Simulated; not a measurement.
# The cost of calculations on C6H2N2O

C6H2N2O (SMILES C#Cc1coc(C#N)n1) has 11 atoms, and is taken here as neutral and with spin multiplicity 1. A run at the CCSD(T)/def2-SVP level (136 basis functions) needed 60 s, on 2 threads of an Arm Neoverse V1. Every run below took under five minutes.

Neighbour distances: C–O 1.35 to 1.38 Å, C–N 1.17 to 1.39 Å, C–C 1.22 to 1.42 Å, C–H 1.08 to 1.09 Å. Single points, run with an electronic-structure code. Each one ran with 2 threads of an Arm Neoverse V1.
- MP2 (def2-TZVPP, 307 functions; 9 frozen orbitals): 17 s; energy −413.69047 hartree, correlation energy −1.52466 hartree
- CCSD(T) (def2-SVP, 136 functions; 9 frozen orbitals): 60 s; energy −413.02365 hartree, correlation energy −1.33055 hartree

No cost ratio is given, since the runs differ in settings.

Another geometry was used too. Neighbour distances: C–O 1.34 to 1.35 Å, C–N 1.14 to 1.36 Å, C–C 1.20 to 1.41 Å, C–H 1.05 to 1.07 Å. Single point, run with an electronic-structure code. Settings: def2-SVP (136 functions); no search from other starts. r²SCAN-D4 took 3.3 s on 2 threads of an Arm Neoverse V1. Result: energy −413.91100 hartree, HOMO–LUMO gap 3.95 eV.

The CCSD(T)/def2-SVP run was launched with `dft run input.yaml --threads 2 --pin off --max-ram 5220MiB --events-out events.jsonl --progress --plain --runs-dir runs`.

Times are wall-clock times, each measured once on a host shared with other jobs, which makes it rough. The program was a development build of December 2026, and later builds may differ in speed. Unless noted, its times include a search for a lower state from other starts. Results belong to these settings; their convergence is not shown here.
